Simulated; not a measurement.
# Timings for CGeO: r²SCAN, CCSD(T) and more

CGeO (SMILES [C]1=[Ge-][O]1) has 3 atoms, and is taken here with a charge of −1 and with spin multiplicity 2. A run at the CCSD(T)/def2-SVPD level (81 basis functions) finished in 26 s, on 1 thread of an Arm Neoverse V1.

Neighbour distances: Ge–O 2.17 Å, Ge–C 2.11 Å, C–O 1.24 Å. Single points, run with an electronic-structure code. Settings: unrestricted. Hardware for each run: 1 thread of an Arm Neoverse V1.
- PBE0 (def2-TZVPD, 131 functions; also forces): 14 s; energy −2189.92213 hartree
- MP2 (def2-TZVPPD, 131 functions; 11 frozen orbitals): 44 s; energy −2188.65318 hartree, correlation energy −0.58661 hartree
- CCSD(T) (def2-SVPD, 81 functions; 11 frozen orbitals): 26 s; energy −2188.21866 hartree, correlation energy −0.55118 hartree

No ratio to PBE0/def2-TZVPD is drawn for MP2/def2-TZVPPD or CCSD(T)/def2-SVPD, since the runs differ in settings. The highest filled level lies above zero in at least one run, where the extra charge is then held only by the finite basis. ⟨S²⟩ of the unrestricted determinant reaches 1.40, against 0.75 for a pure spin state. The T1 diagnostic reaches 0.048, so coupled cluster is less dependable here than usual.

Another geometry was used too. Neighbour distances: Ge–O 1.94 Å, Ge–C 1.90 Å, C–O 1.42 Å. Single point, run with an electronic-structure code. Settings: def2-SVPD (81 functions); unrestricted; no search from other starts. r²SCAN-D4 took 3.9 s on 1 thread of an Arm Neoverse V1. Result: energy −2189.84210 hartree.

The CCSD(T)/def2-SVPD run was launched with `dft run input.yaml --threads 1 --pin off --max-ram 2610MiB --events-out events.jsonl --progress --plain --runs-dir runs`.

Times are wall-clock times, each measured once on a host shared with other jobs, which makes it rough. The program was a development build of December 2026, and later builds may differ in speed. Unless noted, its times include a search for a lower state from other starts. The results hold for the settings shown, and need not be converged.
